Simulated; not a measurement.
# Timings for BGeNH8O: HF and r²SCAN

BGeNH8O has 12 atoms, and is taken here as neutral and with spin multiplicity 1. A run at the r²SCAN-D4/def2-SVP level (114 basis functions) needed 2.1 s, on 2 threads of an Arm Neoverse V1. Every run below took under ten seconds.

Neighbour distances include: Ge–O 2.31 Å, Ge–N 1.94 Å, B–O 1.49 Å, B–N 1.62 Å. Single points, computed with an electronic-structure code. Hardware for each run: 2 threads of an Arm Neoverse V1.

| Method | Basis | Energy (hartree) | Wall time | Notes |
| --- | --- | --- | --- | --- |
| r²SCAN-D4 | def2-SVP (114 functions) | −2236.20130 | 2.1 s | no search from other starts |
| HF | STO-3G (41 functions) | −2208.44153 | 0.22 s |  |

No cost ratio is given, since the runs differ in settings.

The r²SCAN-D4/def2-SVP run was launched with `dft run input.yaml --threads 2 --pin off --max-ram 4350MiB --events-out events.jsonl --progress --plain --runs-dir runs`.

Times are wall-clock times, each measured once on a shared host, where other jobs can slow it. The times of the program are those of a development build of December 2026. Unless noted, its times include a search for a lower state from other starts. The results hold for the settings shown, and need not be converged.
